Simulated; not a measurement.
# What PBE and HSE06 cost for RbPbF3

The system is a crystal of composition RbPbF3. A run at the HSE06 level (5 atoms, 4×4×4 k mesh) needed 28 s, on 4 threads of an Arm Neoverse V2. Every run below took under a minute.

Cell: 5 atoms, space group Pm-3m, edges of 4.799 Å, angles of 90°, 22.10 Å³ per atom. Single points with forces and stress, computed with an electronic-structure code. Settings: a 4×4×4 k mesh; no spin polarisation.

| Method | Basis | Gap (eV) | Pressure (GPa) | Wall time | Hardware | Notes |
| --- | --- | --- | --- | --- | --- | --- |
| PBE | PAW, 420 eV | 2.92 | 1.9 | 0.77 s | 4 threads, Arm Neoverse V1 |  |
| r²SCAN | PAW, 500 eV | 3.34 | 0.0 | 1.4 s | 4 threads, Arm Neoverse V2 |  |
| HSE06 | PAW, 420 eV | 3.95 | 0.9 | 28 s | 4 threads, Arm Neoverse V2 | also bands on a path |
| PBE0 | PAW, 420 eV | 4.65 | 0.8 | 33 s | 4 threads, Arm Neoverse V2 | also bands on a path |

No ratio to PBE is drawn for r²SCAN, HSE06 or PBE0, since the runs differ in hardware and settings. From PBE to HSE06 the gap goes from 2.92 to 3.95 eV.

Starting cell: 5 atoms, space group Pm-3m, edges of 4.868 Å, angles of 90°, 23.08 Å³ per atom. Relaxations of cell and atoms, computed with an electronic-structure code. Settings: a 6×6×6 k mesh; no spin polarisation.

| Method | Basis | Relaxed volume (Å³/atom) | Gap (eV) | Wall time | Hardware |
| --- | --- | --- | --- | --- | --- |
| PBE-D3(BJ) | PAW, 420 eV | 22.59 | 3.01 | 49 s | 1 thread, Intel Xeon at 2.5 GHz (Skylake/Cascade Lake) |
| r²SCAN | PAW, 500 eV | 22.10 | 3.34 | 8.7 s | 4 threads, Arm Neoverse V2 |

No cost ratio is given, since the runs differ in hardware and settings.

The HSE06 run was launched with `dft run input.yaml --threads 4 --pin off --max-ram 4608MiB --backend cpu --events-out ev --progress --plain --runs-dir out`.

Each time is the wall time of a single run on a host shared with other jobs, which makes it rough. The program was a development build of December 2026, and later builds may differ in speed. Gaps are read on the k mesh, which can miss the band edges. Results belong to these settings; their convergence is not shown here.
